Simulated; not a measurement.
The cost of calculations on C2H6BN

C2H6BN has 10 atoms, and is taken here as neutral and with spin multiplicity 1. A run at the CCSD(T)/def2-TZVPP level (208 basis functions) finished in 92 s, on 2 threads of an Arm Neoverse V1. Every run below took under five minutes.

Neighbour distances include: C–N 1.26 Å, B–N 1.62 Å, C–C 1.47 Å, B–C 1.57 Å. Single points, computed with an electronic-structure code. Settings: def2-TZVPP (208 functions). Each run used 2 threads of an Arm Neoverse V1.

Method     Energy (hartree)  Correlation energy (hartree)  HOMO–LUMO gap (eV)  Wall time  Notes
PBE-D4     −159.22428        –                             –                   2.2 s
r²SCAN-D4  −159.33889        –                             –                   4.7 s
B3LYP-D4   −159.45875        –                             –                   3.1 s
PBE0-D4    −159.24350        –                             6.95                3.1 s
ωB97M-V    −159.35872        –                             –                   10 s
CCSD(T)    −159.08307        −0.71006                      –                   92 s       4 frozen orbitals

At the same numerical settings on the same kind of machine, r²SCAN-D4 took about 2.1 times as long as PBE-D4, ωB97M-V about 4.5 times and CCSD(T) about 42 times.

The CCSD(T) run was launched with:
    dft run in.yaml --threads 2 --pin off --events-out ev --progress --plain --max-ram 4352MiB

Each time is the wall time of a single run on a shared host, where other jobs can slow it. The program was a development build of December 2026, and later builds may differ in speed. Unless noted, its times include a search for a lower state from other starts. The results hold for the settings shown, and need not be converged.
